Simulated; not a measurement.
# The cost of calculations on HfGa

The system is a crystal of composition HfGa. A relaxation of cell and atoms at the r²SCAN level (2 atoms, 14×14×10 k mesh) finished in 60 s, on 1 thread of an Intel Xeon 6975P-C (Granite Rapids). Every run below took under five minutes.

Starting cell: 2 atoms, space group P4/mmm, edges of 2.918, 2.918 and 4.222 Å, angles of 90°, 17.98 Å³ per atom. Relaxation of cell and atoms, run with an electronic-structure code. Settings: plane waves to 500 eV with PAW; a 14×14×10 k mesh; no spin polarisation. r²SCAN took 60 s on 1 thread of an Intel Xeon 6975P-C (Granite Rapids). Result: relaxed volume 18.05 Å³/atom, no gap.

Starting cell: 2 atoms, space group P4/mmm, edges of 2.902, 2.902 and 4.197 Å, angles of 90°, 17.67 Å³ per atom. Relaxation of cell and atoms, computed with an electronic-structure code. Settings: plane waves to 420 eV with PAW; a 14×14×10 k mesh; no spin polarisation. PBEsol took 55 s on 1 thread of an Intel Xeon Platinum 8375C (Ice Lake). Result: relaxed volume 17.68 Å³/atom, no gap.

The r²SCAN run was launched with `dft run input.yaml --threads 1 --pin off --max-ram 2560MiB --backend cpu --events-out ev --progress --plain --runs-dir out`.

Each time is the wall time of a single run on a host shared with other jobs, which makes it rough. The program was a development build of December 2026, and later builds may differ in speed. The results hold for the settings shown, and need not be converged.
